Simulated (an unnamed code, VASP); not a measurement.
# How long does r²SCAN take for ZnTlF3?

The system is a periodic cell of composition ZnTlF3. A run at the r²SCAN level (5 atoms, 4×4×4 k mesh) finished in 5.4 min in VASP, with 1 MPI rank on an AMD EPYC 7R13 (Zen 3).

Starting cell: 5 atoms, edges of 4.117, 4.115 and 4.124 Å, angles of 90°, 13.98 Å³ per atom. Relaxation of cell and atoms, computed with the unnamed code. Settings: plane waves to 420 eV with PAW; a 4×4×4 k mesh; no spin polarisation; PBE. Result: relaxed volume 14.81 Å³/atom, gap 3.95 eV.

The cell is the same as at the start above. Single point with forces and stress, run with VASP 6.6.1. Settings: plane waves to 660 eV with PAW (F, Tl_d, Zn); a 4×4×4 k mesh; no spin polarisation. r²SCAN took 5.4 min with 1 MPI rank on an AMD EPYC 7R13 (Zen 3). Result: gap 4.39 eV, pressure 0.2 GPa, largest force 0.022 eV/Å.

The time of r²SCAN includes a first step with PBE, which took 72 s. A busy host probably lengthened the run of r²SCAN.

Each step of the r²SCAN run was launched with `mpirun -np 1 vasp_std > vasp.out`.

Each time is the wall time of a single run on a shared host, where other jobs can slow it. The unnamed code was a development build of December 2026. Gaps are read on the k mesh, which can miss the band edges. Results belong to these settings; their convergence is not shown here.
